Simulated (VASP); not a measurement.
The cost of calculations on Ga3Al5N8

The system is a periodic cell of composition Ga3Al5N8. A run at the HSE06 level (64 atoms, 1×1×1 k mesh) finished in 13 min in VASP, on one NVIDIA H100 GPU and 4 MPI ranks on an AMD EPYC 7R13 (Zen 3).

Cell: 64 atoms, space group P1, edges of 8.845 Å, angles of 90°, 10.81 Å³ per atom. Single points with forces, stress and fields on a grid, run with VASP 6.6.1. Settings: no spin polarisation.

Method  Basis                      k mesh         Gap (eV)  Pressure (GPa)  Largest force (eV/Å)  Wall time  Hardware                                              Notes
PBEsol  PAW (Al, Ga_d, N), 700 eV  1×1×1 shifted  4.09      −0.2            0.025                 7.0 min    1 MPI rank, AMD EPYC 9R45 (Zen 5)                     symmetry off
HSE06   PAW (Al, Ga_d, N), 520 eV  1×1×1          4.49      −1.6            0.098                 13 min     1 × NVIDIA H100 + 4 MPI ranks, AMD EPYC 7R13 (Zen 3)  PRECFOCK = Fast

No ratio is drawn from the two times, since the runs differ in hardware and settings. The time of HSE06 includes a first step with PBE, which took 3.5 min. A busy host probably lengthened the run of HSE06.

Each step of the HSE06 run was launched with:
    mpirun -np 4 vasp_gam > vasp.out

Each time is the wall time of a single run on a shared host, where other jobs can slow it. Other jobs may have used the GPU too. Gaps are read on the k mesh, which can miss the band edges. The 1×1×1 mesh is coarse, and a denser one would cost more. Results belong to these settings; their convergence is not shown here.
